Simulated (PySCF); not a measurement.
# Timings for C4H10F2SSi: CAM-B3LYP and PBE0

C4H10F2SSi (SMILES C[SiH2]SC(C)C(F)F) has 18 atoms, and is taken here as neutral and with spin multiplicity 1. An NMR calculation at the PBE0/pcSseg-1 level (200 basis functions) took 47 s in PySCF, on 1 thread of an Arm Neoverse V1. Every run below took under five minutes.

Neighbour distances include: Si–S 2.17 Å, C–S 1.84 Å, Si–C 1.89 Å, C–F 1.36 Å. NMR calculation, computed with PySCF 2.14.0 (with in-house routines). Settings: pcSseg-1 (200 functions); density fitting; continuum solvent, cyclohexane. CAM-B3LYP took 76 s on 1 thread of an Arm Neoverse N1. Result: mean C shielding 137.6 ppm, mean H shielding 29.35 ppm, HOMO–LUMO gap 9.87 eV.

Another geometry was used too. Neighbour distances include: Si–S 2.17 Å, C–S 1.84 Å, Si–C 1.90 Å, C–F 1.35 to 1.36 Å. NMR calculation with field gradients and fields on a grid, run with PySCF 2.14.0 (with in-house routines). Settings: pcSseg-1 (200 functions); density fitting. PBE0 took 47 s on 1 thread of an Arm Neoverse V1. Result: mean C shielding 139.3 ppm, mean H shielding 29.35 ppm, HOMO–LUMO gap 7.51 eV.

Each time is the wall time of a single run on a shared host, where other jobs can slow it. The results hold for the settings shown, and need not be converged.
